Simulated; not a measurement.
CF5MoNO at 3 levels of theory: results, times and hardware

CF5MoNO has 9 atoms, and is taken here with a charge of −1 and with spin multiplicity 2. A run at the PBE0-D4/def2-TZVPD level (354 basis functions) took 29 s, on one NVIDIA H100 GPU and 2 threads of an AMD EPYC 7R13 (Zen 3). Every run below took under a minute.

Neighbour distances: Mo–F 1.85 Å, Mo–N 1.93 Å, C–O 1.17 Å, C–N 1.22 Å. Single points, computed with an electronic-structure code. Settings: def2-TZVPD (354 functions); unrestricted; no search from other starts; core potential. Each run used one NVIDIA H100 GPU and 2 threads of an AMD EPYC 7R13 (Zen 3).

Method   Energy (hartree)  Wall time  Notes
PBE-D4   −735.57137        12 s       started from an earlier run
LC-ωPBE  −735.78055        11 s       started from an earlier run
PBE0-D4  −735.48442        29 s

No ratio to PBE-D4 is drawn for LC-ωPBE or PBE0-D4, because of different settings or a start from an earlier run.

The PBE0-D4 run was launched with:
    dft run in.yaml --threads 2 --pin off --events-out ev --progress --plain --max-ram 32768MiB --backend cuda --devices 0, --max-vram 18GiB

Each time is the wall time of a single run on a host shared with other jobs, which makes it rough. Other jobs may have used the GPU too. The times of the program are those of a development build of December 2026. The results hold for the settings shown, and need not be converged.
